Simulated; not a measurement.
What PBE and RPA@PBE cost for C5H11InN2

C5H11InN2 has 19 atoms, and is taken here as neutral and with spin multiplicity 1. A run at the RPA@PBE/def2-TZVP level (333 basis functions) finished in 10 s, on 4 threads of an Intel Xeon 6975P-C (Granite Rapids), building on an earlier run.

Neighbour distances include: In–N 2.24 Å, In–C 2.18 Å, C–N 1.33 Å, C–C 1.41 Å. Single points, run with an electronic-structure code. Settings: def2-TZVP (333 functions); no search from other starts; core potential; started from an earlier run. Each one ran with 4 threads of an Intel Xeon 6975P-C (Granite Rapids).

Method     Energy (hartree)  Correlation energy (hartree)  HOMO–LUMO gap (eV)  Dipole (D)  Wall time  Notes
LDA        −493.87273        –                             2.88                –           1.9 s
PBE-D4     −496.54670        –                             2.93                1.11        3.5 s      also forces
r²SCAN-D4  −496.82184        –                             3.23                –           4.5 s
HF         −493.97082        –                             10.24               –           3.3 s
PBE0-D4    −496.56843        –                             4.77                –           4.6 s
ωB97M-V    −496.72802        –                             8.82                –           11 s
MP2        −495.48911        −1.51828                      –                   –           6.5 s      11 frozen orbitals
RPA@PBE    −496.27023        −2.39574                      –                   –           10 s       11 frozen orbitals

No ratio to PBE-D4 is drawn for the higher levels, since the runs differ in settings.

The RPA@PBE run was launched with:
    dft run in.yaml --threads 4 --pin off --events-out ev --progress --plain --max-ram 4787MiB

Times are wall-clock times, each measured once on a host shared with other jobs, which makes it rough. The program was a development build of December 2026, and later builds may differ in speed. The results hold for the settings shown, and need not be converged.
